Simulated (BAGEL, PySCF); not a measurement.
# How long does MP2 take for C4H4F?

C4H4F (SMILES C=C1[CH]C1F) has 9 atoms, and is taken here as neutral and with spin multiplicity 2. A run at the MP2/aug-cc-pVDZ level (151 basis functions) finished in 39 s in PySCF, on 1 thread of an Arm Neoverse V1.

Neighbour distances: C–F 1.38 Å, C–C 1.35 to 1.49 Å, C–H 1.06 to 1.09 Å. Single point, run with PySCF 2.14.0. Settings: aug-cc-pVDZ (151 functions); unrestricted. MP2 (5 frozen orbitals) took 39 s on 1 thread of an Arm Neoverse V1. Result: energy −253.85444 hartree, correlation energy −0.70704 hartree.

⟨S²⟩ of the unrestricted determinant reaches 0.93, against 0.75 for a pure spin state.

The geometry is the same as above. Single point, run with BAGEL 1.2.2. Settings: cc-pVDZ (90 functions); unrestricted; density fitting with qzvpp-jkfit. HF took 2.7 s on 1 thread of an Arm Neoverse V1. Result: energy −253.13186 hartree, dipole 2.25 D.

⟨S²⟩ of the unrestricted determinant reaches 0.93, against 0.75 for a pure spin state.

The MP2/aug-cc-pVDZ run was launched with `OMP_NUM_THREADS=1 python input.py`.

Times are wall-clock times, each measured once on a shared host, where other jobs can slow it. Results belong to these settings; their convergence is not shown here.
